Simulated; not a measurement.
# The cost of calculations on SiNH2Cl

SiNH2Cl has 5 atoms, and is taken here with a charge of +1 and with spin multiplicity 2. A run at the full CI/STO-3G level (25 basis functions) finished in 1.7 min, on 1 thread of an Arm Neoverse V1. Every run below took under five minutes.

Neighbour distances: Si–Cl 2.10 Å, Si–N 1.70 Å, N–H 1.01 Å. Single points, computed with an electronic-structure code. Settings: STO-3G (25 functions); unrestricted. Each run used 1 thread of an Arm Neoverse V1.

| Method | Energy (hartree) | Correlation energy (hartree) | Wall time | Notes |
| --- | --- | --- | --- | --- |
| BLYP | −796.21670 | – | 3.3 s |  |
| PBE | −795.89599 | – | 3.3 s |  |
| r²SCAN | −796.27216 | – | 9.0 s |  |
| HF | −794.89296 | – | 0.50 s |  |
| B3LYP | −796.31358 | – | 3.0 s |  |
| PBE0 | −796.01318 | – | 2.9 s |  |
| ωB97M-V | −796.39199 | – | 39 s |  |
| B2PLYP | −795.94350 | – | 4.5 s | 11 frozen orbitals |
| MP2 | −794.98848 | −0.09553 | 0.75 s | 11 frozen orbitals |
| RPA@PBE | −795.08498 | −0.22073 | 4.5 s | 11 frozen orbitals |
| CCSD(T) | −795.01898 | −0.12602 | 1.1 s | 11 frozen orbitals |
| CCSDT | −795.02055 | −0.12759 | 2.1 s | 11 frozen orbitals |
| CCSDT(Q) | −795.02036 | −0.12741 | 2.8 s | 11 frozen orbitals |
| CCSDTQ | −795.02027 | −0.12731 | 1.8 min | 11 frozen orbitals |
| full CI | −795.02024 | – | 1.7 min | 11 frozen orbitals |

No ratio to PBE is drawn for the higher levels, because of different settings or searches for a lower state. CCSDTQ lies 1.29 millihartree below CCSD(T).

The full CI run was launched with `dft run in.yaml --threads 1 --pin off --max-ram 2610MiB --events-out events.jsonl --progress --plain --runs-dir runs`.

Each time is the wall time of a single run on a shared host, where other jobs can slow it. The program was a development build of December 2026, and later builds may differ in speed. Unless noted, its times include a search for a lower state from other starts. The results hold for the settings shown, and need not be converged.
